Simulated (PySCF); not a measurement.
# How long does PBE0 take for C4H8F2Si?

C4H8F2Si (SMILES FC(F)CC1C[SiH2]1) has 15 atoms, and is taken here as neutral and with spin multiplicity 1. An NMR calculation at the PBE0/pcSseg-1 level (166 basis functions) finished in 29 s in PySCF, on 1 thread of an Arm Neoverse N1. Every run below took under five minutes.

Neighbour distances include: Si–C 1.86 to 1.87 Å, C–F 1.35 Å, C–C 1.51 to 1.54 Å, Si–H 1.48 Å. TDDFT calculation with polarisability, run with PySCF 2.14.0 (with in-house routines). Settings: def2-SVPD (214 functions); density fitting; continuum solvent, chloroform. CAM-B3LYP (6 singlets) took 61 s on 1 thread of an Arm Neoverse N1. Result: lowest singlet excitation 6.32 eV, HOMO–LUMO gap 9.25 eV.

The geometry is the same as above. NMR calculation, run with PySCF 2.14.0 (with in-house routines). Settings: pcSseg-1 (166 functions); density fitting; continuum solvent, water. PBE0 took 29 s on 1 thread of an Arm Neoverse N1. Result: mean C shielding 144.7 ppm, mean H shielding 29.12 ppm, HOMO–LUMO gap 7.28 eV.

Times are wall-clock times, each measured once on a host shared with other jobs, which makes it rough. Results belong to these settings; their convergence is not shown here.
